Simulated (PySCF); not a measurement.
# What ωB97X and PBE0 cost for C5H8O2

C5H8O2 (SMILES COC1C=COC1) has 15 atoms, and is taken here as neutral and with spin multiplicity 1. A TDDFT calculation at the PBE0/def2-SVPD level (210 basis functions) needed 34 s in PySCF, on 1 thread of an Arm Neoverse V1.

Neighbour distances: C–O 1.35 to 1.42 Å, C–C 1.33 to 1.54 Å, C–H 1.07 to 1.10 Å. TDDFT calculations with polarisability, computed with PySCF 2.14.0 (with in-house routines). Settings: density fitting. Each run used 1 thread of an Arm Neoverse V1.

| Method | Basis | Lowest singlet excitation (eV) | HOMO–LUMO gap (eV) | Wall time | Notes |
| --- | --- | --- | --- | --- | --- |
| PBE0 | def2-SVPD (210 functions) | 6.14 | 6.94 | 34 s | 6 singlets and 2 triplets; also fields on a grid |
| ωB97X | 3-21G (79 functions) | 7.24 | 11.77 | 6.6 s | 1 singlet and 5 triplets; Tamm–Dancoff |

No ratio is drawn from the two times, since the runs differ in settings.

Each time is the wall time of a single run on a host shared with other jobs, which makes it rough. The results hold for the settings shown, and need not be converged.
